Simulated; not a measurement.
# CH4FNOSi at 11 levels of theory: results, times and hardware

CH4FNOSi (SMILES C=N[SiH](O)F) has 9 atoms, and is taken here as neutral and with spin multiplicity 1. A run at the CCSD(T)/def2-TZVPP level (222 basis functions) took 3.2 min, on 2 threads of an Intel Xeon Platinum 8259CL (Cascade Lake). Every run below took under five minutes.

Neighbour distances include: Si–F 1.60 Å, Si–O 1.63 Å, Si–N 1.72 Å, C–N 1.26 Å. Single points, computed with an electronic-structure code. Hardware for each run: 2 threads of an Intel Xeon Platinum 8259CL (Cascade Lake).

| Method | Basis | Energy (hartree) | Correlation energy (hartree) | HOMO–LUMO gap (eV) | Dipole (D) | Wall time | Notes |
| --- | --- | --- | --- | --- | --- | --- | --- |
| LDA | def2-TZVPP (222 functions) | −556.92149 | – | 3.50 | – | 2.7 s |  |
| revPBE-D4 | def2-TZVPP (222 functions) | −559.93446 | – | 3.70 | – | 4.5 s |  |
| B97M-V | def2-TZVPP (222 functions) | −559.92841 | – | 4.40 | – | 15 s |  |
| r²SCAN-D4 | def2-TZVPP (222 functions) | −559.91489 | – | 4.16 | 2.17 | 8.5 s | also forces |
| HSE06-D4 | def2-TZVPP (222 functions) | −559.64424 | – | 5.42 | – | 7.5 s |  |
| PBE0-D4 | def2-TZVPP (222 functions) | −559.66339 | – | 6.22 | – | 7.0 s |  |
| r²SCAN0-D4 | def2-TZVPP (222 functions) | −559.87398 | – | 6.54 | – | 9.5 s |  |
| PBE-QIDH | def2-TZVPP (222 functions) | −559.54216 | – | – | – | 14 s | 9 frozen orbitals |
| MP2 | def2-QZVPP (418 functions) | −559.20382 | −1.03882 | – | – | 48 s | 9 frozen orbitals |
| RPA@PBE | def2-TZVPP (222 functions) | −559.58735 | −1.50695 | – | – | 9.5 s | 9 frozen orbitals |
| CCSD(T) | def2-TZVPP (222 functions) | −559.16207 | −1.01974 | – | – | 3.2 min | 9 frozen orbitals |

With matching settings and hardware, PBE-QIDH/def2-TZVPP took about 5.1 times as long as LDA/def2-TZVPP, RPA@PBE/def2-TZVPP about 3.6 times and CCSD(T)/def2-TZVPP about 72 times. No ratio to LDA/def2-TZVPP is drawn for r²SCAN-D4/def2-TZVPP or MP2/def2-QZVPP, since the runs differ in settings.

The CCSD(T)/def2-TZVPP run was launched with `dft run in.yaml --threads 2 --pin off --events-out ev --progress --plain --max-ram 4352MiB`.

Each time is the wall time of a single run on a shared host, where other jobs can slow it. The times of the program are those of a development build of December 2026. Unless noted, its times include a search for a lower state from other starts. Results belong to these settings; their convergence is not shown here.
